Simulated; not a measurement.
# What r²SCAN and HSE06 cost for ZrB62N64

The system is a supercell of composition ZrB62N64 with a charge of −2 per cell. A run at the HSE06 level (127 atoms, 1×1×1 shifted k mesh) finished in 36 s, on one NVIDIA H100 GPU and 4 threads of an AMD EPYC 7R13 (Zen 3).

Cell: 127 atoms, edges of 9.953, 9.953 and 12.991 Å, angles of 90°, 90° and 120°, 8.78 Å³ per atom. Single points with forces, run with an electronic-structure code. Settings: a 1×1×1 shifted k mesh; no spin polarisation. Each run used one NVIDIA H100 GPU and 4 threads of an AMD EPYC 7R13 (Zen 3).

| Method | Basis | Gap (eV) | Largest force (eV/Å) | Wall time |
| --- | --- | --- | --- | --- |
| r²SCAN | PAW (an earlier set), 500 eV | 2.50 | 0.286 | 6.2 s |
| HSE06 | PAW (an earlier set), 420 eV | 3.31 | 0.650 | 36 s |

No cost ratio is given, since the runs differ in settings.

Each time is the wall time of a single run on a shared host, where other jobs can slow it. Other jobs may have used the GPU too. The program was a development build of December 2026, and later builds may differ in speed. Gaps lie between the cell's highest filled and lowest empty level on the k mesh. The 1×1×1 mesh is coarse, and a denser one would cost more. Results belong to these settings; their convergence is not shown here.
